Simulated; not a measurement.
# The cost of calculations on CFGeLi

CFGeLi (SMILES [F][Ge]1=[C+][Li-]1) has 4 atoms, and is taken here as neutral and with spin multiplicity 1. A run at the r²SCAN-D4/def2-SVP level (69 basis functions) took 3.3 s, on 1 thread of an Intel Xeon at 2.5 GHz (Skylake/Cascade Lake). Every run below took under ten seconds.

Neighbour distances: Ge–F 1.86 Å, Ge–C 1.79 Å, Li–Ge 3.01 Å, Li–C 1.89 Å. Single points, run with an electronic-structure code. Each one ran with 1 thread of an Intel Xeon at 2.5 GHz (Skylake/Cascade Lake).
- r²SCAN-D4 (def2-SVP, 69 functions; no search from other starts): 3.3 s; energy −2221.90927 hartree
- HF (STO-3G, 33 functions): 0.86 s; energy −2194.35252 hartree

No ratio is drawn from the two times, since the runs differ in settings.

The r²SCAN-D4/def2-SVP run was launched with `dft run input.yaml --threads 1 --pin off --max-ram 2610MiB --events-out events.jsonl --progress --plain --runs-dir runs`.

Each time is the wall time of a single run on a shared host, where other jobs can slow it. The program was a development build of December 2026, and later builds may differ in speed. Unless noted, its times include a search for a lower state from other starts. The results hold for the settings shown, and need not be converged.
